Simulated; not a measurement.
# CH5S: results and run times by method

CH5S has 7 atoms, and is taken here as neutral and with spin multiplicity 2. A run at the CCSD(T)/def2-TZVPP level (143 basis functions) took 33 s, on 2 threads of an Arm Neoverse V2. Every run below took under a minute.

Neighbour distances: S–H 1.35 Å, C–H 1.09 Å. No bond of normal length joins CH4 and HS, which come within 3.06 Å. Single points, run with an electronic-structure code. Settings: unrestricted. Each one ran with 2 threads of an Arm Neoverse V2.

| Method | Basis | Energy (hartree) | Correlation energy (hartree) | Wall time | Notes |
| --- | --- | --- | --- | --- | --- |
| LDA | def2-TZVPP (143 functions) | −437.47632 | – | 2.9 s |  |
| PBE-D4 | def2-TZVPP (143 functions) | −439.04535 | – | 6.5 s |  |
| B97M-V | def2-TZVPP (143 functions) | −439.18093 | – | 25 s |  |
| r²SCAN-D4 | def2-TZVPP (143 functions) | −439.22741 | – | 18 s |  |
| HF | STO-3G (19 functions) | −433.43663 | – | 0.10 s |  |
| B3LYP-D4 | def2-TZVPP (143 functions) | −439.31712 | – | 7.0 s |  |
| PBE0-D4 | def2-TZVPP (143 functions) | −439.09060 | – | 7.5 s |  |
| ωB97M-V | def2-TZVPP (143 functions) | −439.22042 | – | 22 s |  |
| PBE-QIDH | def2-TZVPP (143 functions) | −438.99866 | – | 9.0 s | 6 frozen orbitals |
| MP2 | def2-QZVPP (277 functions) | −438.70324 | −0.37730 | 23 s | 6 frozen orbitals |
| RPA@PBE | def2-TZVPP (143 functions) | −438.94071 | −0.64959 | 8.5 s | 6 frozen orbitals |
| CCSD(T) | def2-TZVPP (143 functions) | −438.72120 | −0.40902 | 33 s | 6 frozen orbitals |

No ratio to PBE-D4/def2-TZVPP is drawn for the higher levels, because of different settings or searches for a lower state.

The CCSD(T)/def2-TZVPP run was launched with `dft run in.yaml --threads 2 --pin off --events-out ev --progress --plain --max-ram 4352MiB`.

Times are wall-clock times, each measured once on a host shared with other jobs, which makes it rough. The program was a development build of December 2026, and later builds may differ in speed. Unless noted, its times include a search for a lower state from other starts. The results hold for the settings shown, and need not be converged.
